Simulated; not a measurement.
# How long does CCSD(T) take for CF2MgO?

CF2MgO (SMILES O=[C+][Mg-]([F])[F]) has 5 atoms, and is taken here as neutral and with spin multiplicity 1. A run at the CCSD(T)/def2-TZVPP level (156 basis functions) finished in 4.0 min, on 1 thread of an AMD EPYC (Zen 3).

Neighbour distances: Mg–F 1.77 Å, Mg–C 2.40 Å, C–O 1.12 Å. Single points, computed with an electronic-structure code. Each one ran with 1 thread of an AMD EPYC (Zen 3).

| Method | Basis | Energy (hartree) | Correlation energy (hartree) | HOMO–LUMO gap (eV) | Dipole (D) | Wall time | Notes |
| --- | --- | --- | --- | --- | --- | --- | --- |
| PBE0 | def2-TZVPD (192 functions) | −512.93838 | – | 7.13 | 3.10 | 17 s | also forces |
| CCSD(T) | def2-TZVPP (156 functions) | −512.60791 | −1.10402 | – | – | 4.0 min | 5 frozen orbitals |

No ratio is drawn from the two times, since the runs differ in settings.

Another geometry was used too. Neighbour distances: Mg–F 1.71 Å, Mg–C 2.15 Å, C–O 1.11 Å. Single point, computed with an electronic-structure code. Settings: def2-SVP (74 functions); no search from other starts. r²SCAN-D4 took 4.8 s on 1 thread of an AMD EPYC (Zen 3). Result: energy −512.69713 hartree.

The CCSD(T)/def2-TZVPP run was launched with `dft run input.yaml --threads 1 --pin off --max-ram 2610MiB --events-out events.jsonl --progress --plain --runs-dir runs`.

Times are wall-clock times, each measured once on a host shared with other jobs, which makes it rough. The program was a development build of December 2026, and later builds may differ in speed. Unless noted, its times include a search for a lower state from other starts. The results hold for the settings shown, and need not be converged.
